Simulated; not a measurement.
# Timings for CH2ClZn: PBE, CCSD(T) and more

CH2ClZn has 5 atoms, and is taken here with a charge of −1 and with spin multiplicity 1. A run at the CCSD(T)/def2-TZVPPD level (189 basis functions) finished in 85 s, on 2 threads of an Arm Neoverse V1. Every run below took under five minutes.

Neighbour distances: Zn–C 2.10 Å, C–Cl 1.70 Å, Cl–H 1.56 Å, C–H 1.10 Å. Single points, run with an electronic-structure code. Settings: def2-TZVPPD (189 functions). Hardware for each run: 2 threads of an Arm Neoverse V1.
- PBE-D4: 3.2 s; energy −2278.29473 hartree
- r²SCAN-D4: 7.0 s; energy −2278.71564 hartree
- B3LYP-D4: 4.2 s; energy −2278.86421 hartree
- PBE0-D4: 4.1 s; energy −2278.33247 hartree, HOMO–LUMO gap 2.35 eV
- ωB97M-V: 15 s; energy −2278.62369 hartree
- CCSD(T) (15 frozen orbitals): 85 s; energy −2277.07761 hartree, correlation energy −0.93657 hartree

On like hardware and at like settings, r²SCAN-D4 took about 2.2 times as long as PBE-D4, ωB97M-V about 4.7 times and CCSD(T) about 26 times. The highest filled level lies above zero in at least one run, where the extra charge is then held only by the finite basis.

The CCSD(T) run was launched with `dft run in.yaml --threads 2 --pin off --events-out ev --progress --plain --max-ram 4352MiB`.

Times are wall-clock times, each measured once on a host shared with other jobs, which makes it rough. The program was a development build of December 2026, and later builds may differ in speed. Unless noted, its times include a search for a lower state from other starts. The results hold for the settings shown, and need not be converged.
